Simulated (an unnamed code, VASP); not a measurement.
# Timings for YRhN2: PBEsol and r²SCAN

The system is a crystal of composition YRhN2. A relaxation of cell and atoms at the r²SCAN+rVV10 level (4 atoms, 8×8×8 k mesh) needed 53 min in VASP, with 1 MPI rank on an Intel Xeon (Emerald Rapids).

Starting cell: 4 atoms, space group R-3m, edges of 5.050 Å, angles of 38.5°, 11.19 Å³ per atom. Relaxation of cell and atoms, computed with VASP 6.6.1. Settings: plane waves to 660 eV with PAW (N, Rh_pv, Y_sv); an 8×8×8 k mesh; no spin polarisation. r²SCAN+rVV10 took 53 min with 1 MPI rank on an Intel Xeon (Emerald Rapids). Result: relaxed volume 11.43 Å³/atom, gap 1.47 eV.

The time of r²SCAN+rVV10 includes a first relaxation with PBE, which took 7.5 min.

Starting cell: 4 atoms, space group R-3m, edges of 5.538 Å, angles of 33.1°, 11.29 Å³ per atom. Relaxation of cell and atoms, computed with the unnamed code. Further output: fields on a grid. Settings: plane waves to 420 eV with PAW; an 8×8×8 k mesh; no spin polarisation; PBEsol. Result: relaxed volume 11.19 Å³/atom, gap 1.27 eV.

Each step of the r²SCAN+rVV10 run was launched with `mpirun -np 1 vasp_std > vasp.out`.

Each time is the wall time of a single run on a host shared with other jobs, which makes it rough. The unnamed code was a development build of December 2026. Gaps are read on the k mesh, which can miss the band edges. Results belong to these settings; their convergence is not shown here.
